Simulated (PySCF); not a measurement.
The cost of calculations on C7H13F

C7H13F (SMILES C=C(F)CC(C)CC) has 21 atoms, and is taken here as neutral and with spin multiplicity 1. An NMR calculation at the PBE0/pcSseg-1 level (201 basis functions) took 35 s in PySCF, on 1 thread of an Arm Neoverse V2. Every run below took under five minutes.

Neighbour distances: C–F 1.36 Å, C–C 1.32 to 1.54 Å, C–H 1.07 to 1.10 Å. NMR calculation with field gradients, computed with PySCF 2.14.0 (with in-house routines). Settings: pcSseg-1 (201 functions); density fitting. PBE0 took 35 s on 1 thread of an Arm Neoverse V2. Result: mean C shielding 126.4 ppm, mean H shielding 29.93 ppm, HOMO–LUMO gap 7.82 eV.

Another geometry was used too. Neighbour distances: C–F 1.34 Å, C–C 1.33 to 1.54 Å, C–H 1.09 to 1.11 Å. TDDFT calculation with polarisability, run with PySCF 2.14.0 (with in-house routines). Settings: def2-SVPD (267 functions); density fitting; continuum solvent, cyclohexane. ωB97X-D (6 singlets) took 2.1 min on 1 thread of an AMD EPYC. Result: lowest singlet excitation 7.11 eV, HOMO–LUMO gap 11.29 eV.

Times are wall-clock times, each measured once on a shared host, where other jobs can slow it. Results belong to these settings; their convergence is not shown here.
